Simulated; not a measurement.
# What PBE and r²SCAN cost for ScBiO3

The system is a crystal of composition ScBiO3. A relaxation of cell and atoms at the r²SCAN level (10 atoms, 6×6×6 k mesh) took 23 s, on 8 threads of an Intel Xeon Platinum 8488C (Sapphire Rapids).

Starting cell: 10 atoms, space group R-3c, edges of 5.918 Å, angles of 58.5°, 14.15 Å³ per atom. Relaxations of cell and atoms, computed with an electronic-structure code. Settings: a 6×6×6 k mesh; no spin polarisation.
- PBE (plane waves to 420 eV with PAW (an earlier set)): 11 s on 8 threads of an Intel Xeon Platinum 8375C (Ice Lake); relaxed volume 13.45 Å³/atom, gap 2.03 eV
- PBEsol (plane waves to 420 eV with PAW (an earlier set)): 10 s on 8 threads of an Intel Xeon Platinum 8375C (Ice Lake); relaxed volume 12.94 Å³/atom, gap 1.99 eV
- r²SCAN (plane waves to 600 eV with PAW (an earlier set)): 23 s on 8 threads of an Intel Xeon Platinum 8488C (Sapphire Rapids); relaxed volume 13.13 Å³/atom, gap 2.37 eV

No ratio to PBE is drawn for r²SCAN, since the runs differ in hardware and settings.

The r²SCAN run was launched with `dft run input.yaml --threads 8 --pin off --max-ram 22528MiB --backend cpu --events-out ev --progress --plain --runs-dir out`.

Each time is the wall time of a single run on a host shared with other jobs, which makes it rough. The times of the program are those of a development build of December 2026. Gaps are read on the k mesh, which can miss the band edges. Results belong to these settings; their convergence is not shown here.
